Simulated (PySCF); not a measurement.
# C5H11S: results and run times by method

C5H11S (SMILES CC(C)C(C)[S-]) has 17 atoms, and is taken here with a charge of −1 and with spin multiplicity 1. A TDDFT calculation at the PBE0/def2-SVPD level (215 basis functions) finished in 45 s in PySCF, on 1 thread of an Arm Neoverse N1. Every run below took under a minute.

Neighbour distances: C–S 1.82 Å, C–C 1.53 to 1.54 Å, C–H 1.09 to 1.10 Å. TDDFT calculations with polarisability, computed with PySCF 2.14.0 (with in-house routines). Settings: def2-SVPD (215 functions); density fitting. Each one ran with 1 thread of an Arm Neoverse N1.

| Method | Lowest singlet excitation (eV) | HOMO–LUMO gap (eV) | Wall time | Notes |
| --- | --- | --- | --- | --- |
| revPBE | 3.25 | 3.25 | 36 s | 1 singlet and 5 triplets; continuum solvent, benzene |
| PBE0 | 3.30 | 4.04 | 45 s | 6 singlets and 2 triplets |

No cost ratio is given, since the runs differ in settings.

Times are wall-clock times, each measured once on a host shared with other jobs, which makes it rough. Results belong to these settings; their convergence is not shown here.
